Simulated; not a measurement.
# NaGa47N48: results and run times by method

The system is a supercell of composition NaGa47N48 with a charge of +1 per cell. A run at the HSE06 level (96 atoms, 1×1×1 shifted k mesh) needed 82 s, on one NVIDIA GB200 GPU and 8 threads of an Arm Neoverse V2. Every run below took under five minutes.

Cell: 96 atoms, edges of 9.548, 11.025 and 10.371 Å, angles of 90°, 11.37 Å³ per atom. Single point with forces, populations and analysis of states, run with an electronic-structure code. Settings: plane waves to 420 eV with PAW; a 1×1×1 shifted k mesh; spin-polarised; symmetry off. HSE06 took 82 s on one NVIDIA GB200 GPU and 8 threads of an Arm Neoverse V2. Result: gap 0.73 eV, largest force 1.176 eV/Å, net moment 1.00 μB.

At one k point in this cell, the results of HSE06 may be off. The forces show that the atoms are well away from equilibrium.

Starting cell: 96 atoms, edges of 9.548, 11.025 and 10.371 Å, angles of 90°, 11.37 Å³ per atom. Its atoms' positions may differ from those above. Relaxation of the atoms, computed with an electronic-structure code. Further output: populations. Settings: plane waves to 420 eV with PAW; a 1×1×1 shifted k mesh; spin-polarised; symmetry off. PBEsol took 10 s on one NVIDIA GB200 GPU and 8 threads of an Arm Neoverse V2. Result: gap 0.08 eV, net moment 2.97 μB.

The HSE06 run was launched with `dft run in.yaml --threads 8 --pin off --max-ram 118750MiB --runs-dir r --events-out ev --progress --plain --backend cuda --devices 0, --max-vram 170GiB`.

Each time is the wall time of a single run on a host shared with other jobs, which makes it rough. Other jobs may have used the GPU too. The times of the program are those of a development build of December 2026. With spin, its times can include a search for a lower state. Gaps lie between the cell's highest filled and lowest empty level on the k mesh. Some runs may not have reached the lowest state. Results belong to these settings; their convergence is not shown here.
